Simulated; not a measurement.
# How long does HSE06 take for Ca32MgF64?

The system is a supercell of composition Ca32MgF64. A run at the HSE06 level (97 atoms, 1×1×1 shifted k mesh) finished in 31 s, on one NVIDIA GB200 GPU and 8 threads of an Arm Neoverse V2.

Cell: 97 atoms, edges of 10.843 Å, angles of 90°, 13.14 Å³ per atom. Single point with forces, populations and analysis of states, run with an electronic-structure code. Settings: plane waves to 420 eV with PAW; a 1×1×1 shifted k mesh; no spin polarisation; symmetry off. HSE06 took 31 s on one NVIDIA GB200 GPU and 8 threads of an Arm Neoverse V2. Result: gap 2.30 eV, largest force 0.167 eV/Å.

Starting cell: 97 atoms, edges of 10.843 Å, angles of 90°, 13.14 Å³ per atom. Its atoms' positions may differ from those above. Relaxation of the atoms, computed with an electronic-structure code. Further output: populations. Settings: plane waves to 420 eV with PAW; a 1×1×1 shifted k mesh; no spin polarisation; symmetry off. PBEsol took 8.3 s on one NVIDIA GB200 GPU and 8 threads of an Arm Neoverse V2. Result: gap 1.50 eV.

The HSE06 run was launched with `dft run in.yaml --threads 8 --pin off --max-ram 118750MiB --runs-dir r --events-out ev --progress --plain --backend cuda --devices 0, --max-vram 170GiB`.

Each time is the wall time of a single run on a host shared with other jobs, which makes it rough. Other jobs may have used the GPU too. The times of the program are those of a development build of December 2026. Gaps lie between the cell's highest filled and lowest empty level on the k mesh. Results belong to these settings; their convergence is not shown here.
